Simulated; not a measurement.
# Timings for CH3KO: PBE, CCSD(T) and more

CH3KO has 6 atoms, and is taken here with a charge of +1 and with spin multiplicity 2. A run at the CCSD(T)/def2-SVPD level (94 basis functions) took 2.3 min, on 1 thread of an Arm Neoverse V2. Every run below took under five minutes.

Neighbour distances: K–O 2.23 Å, C–O 1.36 Å, C–H 1.11 Å. Single points, computed with an electronic-structure code. Settings: def2-SVPD (94 functions); unrestricted. Each one ran with 1 thread of an Arm Neoverse V2.

| Method | Energy (hartree) | Correlation energy (hartree) | Wall time | Notes |
| --- | --- | --- | --- | --- |
| BLYP | −714.62155 | – | 73 s |  |
| PBE | −714.30399 | – | 54 s |  |
| HF | −713.27744 | – | 39 s |  |
| B3LYP | −714.67427 | – | 84 s |  |
| CAM-B3LYP | −714.63156 | – | 92 s |  |
| PBE0 | −714.35994 | – | 91 s |  |
| MP2 | −713.62924 | −0.35180 | 60 s | 7 frozen orbitals |
| CCSD(T) | −713.67556 | −0.39812 | 2.3 min | 7 frozen orbitals |

No ratio to PBE is drawn for the higher levels, because of different settings or searches for a lower state. MP2 gives 88 % of the correlation energy of CCSD(T).

The CCSD(T) run was launched with `dft run run.yaml --threads 1 --pin off --max-ram 2610MiB --events-out events.jsonl --progress --plain --runs-dir runs`.

Each time is the wall time of a single run on a host shared with other jobs, which makes it rough. The program was a development build of December 2026, and later builds may differ in speed. Unless noted, its times include a search for a lower state from other starts. Results belong to these settings; their convergence is not shown here.
